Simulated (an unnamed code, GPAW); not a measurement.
# What PBE and B3LYP cost for HgO

The system is a crystal of composition HgO. A relaxation of cell and atoms at the B3LYP level (2 atoms, 4×4×4 k mesh) finished in 66 s in the unnamed code, on one NVIDIA H100 GPU and 2 threads of an AMD EPYC 7R13 (Zen 3).

Starting cell: 2 atoms, space group Pm-3m, edges of 3.246 Å, angles of 90°, 17.10 Å³ per atom. Relaxations of cell and atoms, computed with the unnamed code. Settings: plane waves to 420 eV with PAW; no spin polarisation.

| Method | k mesh | Relaxed volume (Å³/atom) | Gap (eV) | Wall time | Hardware |
| --- | --- | --- | --- | --- | --- |
| PBE | 8×8×8 | 13.77 | none | 10 s | 2 threads, Intel Xeon at 2.5 GHz (Skylake/Cascade Lake) |
| HF | 4×4×4 | 13.25 | 4.71 | 58 s | 1 × NVIDIA H100 + 2 threads, AMD EPYC 7R13 (Zen 3) |
| B3LYP | 4×4×4 | 13.80 | none | 66 s | 1 × NVIDIA H100 + 2 threads, AMD EPYC 7R13 (Zen 3) |
| HSE06 | 4×4×4 | 13.09 | none | 48 s | 1 × NVIDIA H100 + 2 threads, AMD EPYC 7R13 (Zen 3) |
| PBEsol0 | 4×4×4 | 12.61 | none | 43 s | 1 × NVIDIA H100 + 2 threads, AMD EPYC 7R13 (Zen 3) |

No ratio to PBE is drawn for B3LYP, HSE06 or PBEsol0, since the runs differ in hardware and settings.

The cell is the same as at the start above. Single points with stress, run with GPAW 26.7.0. Settings: no spin polarisation.

| Method | Basis | k mesh | Gap (eV) | Pressure (GPa) |
| --- | --- | --- | --- | --- |
| PBE | PAW, 800 eV | 8×8×8 | none | −14.5 |
| r²SCAN | PAW, 600 eV | 7×7×7 | none | – |

The r²SCAN run was launched with `OMP_NUM_THREADS=1 python run.py`.

Times are wall-clock times, each measured once on a host shared with other jobs, which makes it rough. Other jobs may have used the GPU too. The times of the unnamed code are those of a development build of December 2026. Gaps are read on the k mesh, which can miss the band edges. The 4×4×4 mesh is coarse, and a denser one would cost more. The results hold for the settings shown, and need not be converged.
